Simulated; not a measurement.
# How long does r²SCAN take for Cu2Al3?

The system is a crystal of composition Cu2Al3. A relaxation of cell and atoms at the r²SCAN level (5 atoms, 6×6×6 k mesh) needed 3.1 min, on 1 thread of an Arm Neoverse V2. Every run below took under five minutes.

Starting cell: 5 atoms, space group R32, edges of 4.127 Å, angles of 89.5°, 14.06 Å³ per atom. Relaxation of cell and atoms, run with an electronic-structure code. Settings: plane waves to 500 eV with PAW; a 6×6×6 k mesh; no spin polarisation. r²SCAN took 3.1 min on 1 thread of an Arm Neoverse V2. Result: relaxed volume 15.76 Å³/atom, no gap.

Starting cell: 5 atoms, space group R32, edges of 3.943 Å, angles of 89.5°, 12.26 Å³ per atom. Relaxation of cell and atoms, run with an electronic-structure code. Settings: plane waves to 420 eV with PAW; a 4×4×4 k mesh; no spin polarisation. PBE took 60 s on 1 thread of an AMD EPYC 7R43 (Zen 3). Result: relaxed volume 16.15 Å³/atom, no gap.

The r²SCAN run was launched with `dft run input.yaml --threads 1 --pin off --max-ram 2560MiB --backend cpu --events-out ev --progress --plain --runs-dir out`.

Times are wall-clock times, each measured once on a shared host, where other jobs can slow it. The program was a development build of December 2026, and later builds may differ in speed. The results hold for the settings shown, and need not be converged.
